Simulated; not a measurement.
# How long does RPA@PBE take for NaAlNH2F3?

NaAlNH2F3 has 8 atoms, and is taken here as neutral and with spin multiplicity 1. A run at the RPA@PBE/def2-SVPD level (147 basis functions) took 14 s, on 1 thread of an Intel Xeon at 2.7 GHz. Every run below took under a minute.

Neighbour distances include: Na–Al 2.75 Å, Al–F 1.66 to 1.75 Å, Al–N 1.87 Å, Na–F 1.91 Å. Single points, computed with an electronic-structure code. Settings: def2-SVPD (147 functions). Each one ran with 1 thread of an Intel Xeon at 2.7 GHz.

| Method | Energy (hartree) | Correlation energy (hartree) | Wall time | Notes |
| --- | --- | --- | --- | --- |
| BLYP-D3(BJ) | −760.13694 | – | 5.1 s |  |
| PBE-D4 | −759.56328 | – | 5.4 s |  |
| B3LYP-D3(BJ) | −760.21306 | – | 6.3 s |  |
| BHLYP-D4 | −760.03259 | – | 6.6 s |  |
| B2PLYP | −759.67991 | – | 10 s | 10 frozen orbitals |
| RPA@PBE | −758.87659 | −1.27043 | 14 s | 10 frozen orbitals |

At the same numerical settings on the same kind of machine, B3LYP-D3(BJ) took about 1.2 times as long as PBE-D4, B2PLYP about 1.9 times and RPA@PBE about 2.6 times.

The RPA@PBE run was launched with `dft run molecule.yaml --threads 1 --pin off --max-ram 2610MiB --events-out events.jsonl --progress --plain --runs-dir runs`.

Times are wall-clock times, each measured once on a shared host, where other jobs can slow it. The program was a development build of December 2026, and later builds may differ in speed. Unless noted, its times include a search for a lower state from other starts. The results hold for the settings shown, and need not be converged.
